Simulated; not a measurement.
# How long does CCSD(T) take for SiHSO2?

SiHSO2 has 5 atoms, and is taken here with a charge of −1 and with spin multiplicity 1. A run at the CCSD(T)/def2-TZVPPD level (196 basis functions) finished in 50 s, on 2 threads of an Arm Neoverse V2. Every run below took under a minute.

Neighbour distances: Si–S 1.99 Å, Si–O 1.54 to 1.67 Å, O–H 0.96 Å. Single points, run with an electronic-structure code. Settings: def2-TZVPPD (196 functions). Each run used 2 threads of an Arm Neoverse V2.
- PBE-D4: 1.9 s; energy −838.55589 hartree
- r²SCAN-D4: 4.1 s; energy −838.90001 hartree
- B3LYP-D4: 3.2 s; energy −839.06601 hartree
- PBE0-D4: 2.6 s; energy −838.60318 hartree, HOMO–LUMO gap 5.10 eV
- ωB97M-V: 8.5 s; energy −838.94823 hartree
- CCSD(T) (12 frozen orbitals): 50 s; energy −837.85425 hartree, correlation energy −0.82104 hartree

With matching settings and hardware, r²SCAN-D4 took about 2.1 times as long as PBE-D4, ωB97M-V about 4.4 times and CCSD(T) about 25 times.

The CCSD(T) run was launched with `dft run in.yaml --threads 2 --pin off --events-out ev --progress --plain --max-ram 4352MiB`.

Each time is the wall time of a single run on a host shared with other jobs, which makes it rough. The times of the program are those of a development build of December 2026. Unless noted, its times include a search for a lower state from other starts. Results belong to these settings; their convergence is not shown here.
